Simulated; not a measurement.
How long does CCSD(T) take for C5H5NS?

C5H5NS (SMILES C=CC(C#N)=CS) has 12 atoms, and is taken here as neutral and with spin multiplicity 1. A run at the CCSD(T)/def2-SVP level (127 basis functions) finished in 47 s, on 2 threads of an Intel Xeon at 2.5 GHz (Skylake/Cascade Lake). Every run below took under a minute.

Neighbour distances include: C–S 1.74 Å, C–N 1.16 Å, C–C 1.34 to 1.46 Å, S–H 1.35 Å. Single points, run with an electronic-structure code. Each run used 2 threads of an Intel Xeon at 2.5 GHz (Skylake/Cascade Lake).

Method   Basis                       Energy (hartree)  Correlation energy (hartree)  Wall time  Notes
MP2      def2-TZVPP (298 functions)  −645.43227        −1.14865                      33 s       11 frozen orbitals
CCSD(T)  def2-SVP (127 functions)    −644.89302        −1.02715                      47 s       11 frozen orbitals

No cost ratio is given, since the runs differ in settings.

Another geometry was used too. Neighbour distances include: C–S 1.75 Å, C–N 1.15 Å, C–C 1.33 to 1.45 Å, S–H 1.33 Å. Single point, computed with an electronic-structure code. Settings: def2-SVP (127 functions); no search from other starts. r²SCAN-D4 took 5.1 s on 2 threads of an Intel Xeon at 2.5 GHz (Skylake/Cascade Lake). Result: energy −645.94307 hartree, HOMO–LUMO gap 3.47 eV.

The CCSD(T)/def2-SVP run was launched with:
    dft run input.yaml --threads 2 --pin off --max-ram 5220MiB --events-out events.jsonl --progress --plain --runs-dir runs

Times are wall-clock times, each measured once on a host shared with other jobs, which makes it rough. The program was a development build of December 2026, and later builds may differ in speed. Unless noted, its times include a search for a lower state from other starts. Results belong to these settings; their convergence is not shown here.
